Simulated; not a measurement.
# The cost of calculations on GeSb5

GeSb5 has 6 atoms, and is taken here with a charge of −1 and with spin multiplicity 1. A run at the RPA@PBE/def2-TZVPD level (334 basis functions) finished in 40 s, on 4 threads of an Arm Neoverse V1, building on an earlier run.

Neighbour distances: Sb–Sb 2.73 to 2.81 Å, Ge–Sb 2.71 to 2.86 Å. Single points, computed with an electronic-structure code. Settings: no search from other starts. Each run used 4 threads of an Arm Neoverse V1.

| Method | Basis | Energy (hartree) | Correlation energy (hartree) | HOMO–LUMO gap (eV) | Wall time | Notes |
| --- | --- | --- | --- | --- | --- | --- |
| PBE-D4 | def2-TZVPD (334 functions) | −3278.24964 | – | 1.17 | 12 s | core potential; started from an earlier run; also forces |
| revPBE-D4 | def2-TZVPD (334 functions) | −3278.65483 | – | 1.18 | 9.5 s | core potential; started from an earlier run |
| r²SCAN-D4 | def2-TZVPD (334 functions) | −3279.00556 | – | 1.30 | 21 s | core potential; started from an earlier run |
| HF | STO-3G (153 functions) | −33308.64971 | – | 6.22 | 9.0 s |  |
| BHLYP-D4 | def2-TZVPD (334 functions) | −3278.19135 | – | 3.32 | 41 s | core potential; started from an earlier run |
| PBE0-D4 | def2-TZVPD (334 functions) | −3278.32816 | – | 2.26 | 28 s | core potential; started from an earlier run |
| r²SCAN0-D4 | def2-TZVPD (334 functions) | −3278.82161 | – | 2.34 | 35 s | core potential; started from an earlier run |
| RPA@PBE | def2-TZVPD (334 functions) | −3274.40621 | −2.66786 | – | 40 s | 29 frozen orbitals; core potential; started from an earlier run |

No ratio to PBE-D4/def2-TZVPD is drawn for the higher levels, since the runs differ in settings. The highest filled level lies above zero in at least one run, where the extra charge is then held only by the finite basis.

The RPA@PBE/def2-TZVPD run was launched with `dft run in.yaml --threads 4 --pin off --events-out ev --progress --plain --max-ram 4787MiB`.

Each time is the wall time of a single run on a shared host, where other jobs can slow it. The times of the program are those of a development build of December 2026. Results belong to these settings; their convergence is not shown here.
